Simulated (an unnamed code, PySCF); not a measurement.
# Timings for C4H11N: PBE, CCSD(T) and more

C4H11N (SMILES CNC(C)C) has 16 atoms, and is taken here as neutral and with spin multiplicity 1. A run at the CCSD(T)/pcseg-1 level (125 basis functions) needed 4.5 min in PySCF, on 1 thread of an Intel Xeon at 2.7 GHz.

Neighbour distances: C–N 1.44 to 1.45 Å, C–C 1.52 to 1.53 Å, N–H 1.01 Å, C–H 1.09 to 1.10 Å. Single points, run with PySCF 2.14.0. Each one ran with 1 thread of an Intel Xeon at 2.7 GHz.

| Method | Basis | Energy (hartree) | Correlation energy (hartree) | HOMO–LUMO gap (eV) | Dipole (D) | Wall time | Notes |
| --- | --- | --- | --- | --- | --- | --- | --- |
| BLYP | 6-31G* (92 functions) | −213.64690 | – | 6.01 | 0.81 | 77 s | also forces |
| PBE | 6-311+G** (176 functions) | −213.55166 | – | 4.64 | 0.89 | 3.4 min | also forces |
| HF | def2-SVP (125 functions) | −212.16270 | – | 14.50 | 0.98 | 39 s | also forces |
| B3LYP | 6-31G* (92 functions) | −213.78972 | – | 8.00 | 0.87 | 74 s | also forces |
| PBE0 | def2-SVP (125 functions) | −213.37643 | – | 7.87 | 0.86 | 2.1 min | also forces |
| CCSD(T) | pcseg-1 (125 functions) | −213.10271 | −0.84442 | – | – | 4.5 min | 5 frozen orbitals |

At the same numerical settings on the same kind of machine, B3LYP/6-31G* took about as long as BLYP/6-31G*. No ratio to BLYP/6-31G* is drawn for PBE0/def2-SVP or CCSD(T)/pcseg-1, since the runs differ in settings.

Another geometry was used too. Neighbour distances: C–N 1.45 to 1.46 Å, C–C 1.53 Å, N–H 1.02 Å, C–H 1.09 to 1.11 Å. Single point, computed with the unnamed code. Settings: def2-SVP (125 functions); no search from other starts. r²SCAN-D4 result: energy −213.49804 hartree.

The CCSD(T)/pcseg-1 run was launched with `OMP_NUM_THREADS=1 python input.py`.

Each time is the wall time of a single run on a host shared with other jobs, which makes it rough. Results belong to these settings; their convergence is not shown here.
